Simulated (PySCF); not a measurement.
TmH4S4 at 2 levels of theory: results, times and hardware

TmH4S4 has 9 atoms, and is taken here with a charge of −1 and with spin multiplicity 1. A run at the TPSS level (125 basis functions) needed 10 s in PySCF, on 2 threads of an Arm Neoverse V2, building on an earlier run.

Neighbour distances: Tm–S 2.62 Å, S–H 1.36 Å. Single points with forces, run with PySCF 2.14.0. Settings: Tm lcecp-1-SVP with ECP58, S def2-SVP, H def2-SVP (125 functions); density fitting; 12 f electrons in the core, outside the multiplicity; started from an earlier run. Hardware for each run: 2 threads of an Arm Neoverse V2.

Method  Energy (hartree)  HOMO–LUMO gap (eV)  Wall time
revPBE  −1633.53901       4.40                7.4 s
TPSS    −1633.90407       4.68                10 s

No ratio is drawn from the two times, because of a start from an earlier run.

The TPSS run was launched with:
    OMP_NUM_THREADS=2 python run.py

Times are wall-clock times, each measured once on a host shared with other jobs, which makes it rough. Results belong to these settings; their convergence is not shown here.
